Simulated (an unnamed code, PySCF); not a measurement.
# The cost of calculations on N2Br2

N2Br2 (SMILES BrBr.N#N) has 4 atoms, and is taken here as neutral and with spin multiplicity 1. A run at the B2PLYP/aug-cc-pV5Z level (534 basis functions) needed 63 s in the unnamed code, on 4 threads of an Intel Xeon Platinum 8488C (Sapphire Rapids).

Neighbour distances: Br–Br 2.28 Å, N–N 1.09 Å. No bond of normal length joins Br2 and N2, which come within 3.72 Å. NMR calculation with field gradients and a triplet excitation, run with PySCF 2.14.0 (with in-house routines). Settings: pcSseg-2 (198 functions); density fitting; PBE0. Result: HOMO–LUMO gap 4.60 eV.

Another geometry was used too. Neighbour distances: Br–Br 2.31 Å, N–N 1.10 Å. No bond of normal length joins Br2 and N2, which come within 3.05 Å. Single point, computed with the unnamed code. Settings: aug-cc-pV5Z (534 functions). B2PLYP (20 frozen orbitals) took 63 s on 4 threads of an Intel Xeon Platinum 8488C (Sapphire Rapids). Result: energy −5257.23237 hartree.

The B2PLYP/aug-cc-pV5Z run was launched with `dft run input.yaml --threads 4 --pin off --max-ram 10800MiB --backend cpu --events-out ev --progress --plain --runs-dir out`.

Times are wall-clock times, each measured once on a shared host, where other jobs can slow it. The times of the unnamed code are those of a development build of December 2026. Unless noted, its times include a search for a lower state from other starts. Results belong to these settings; their convergence is not shown here.
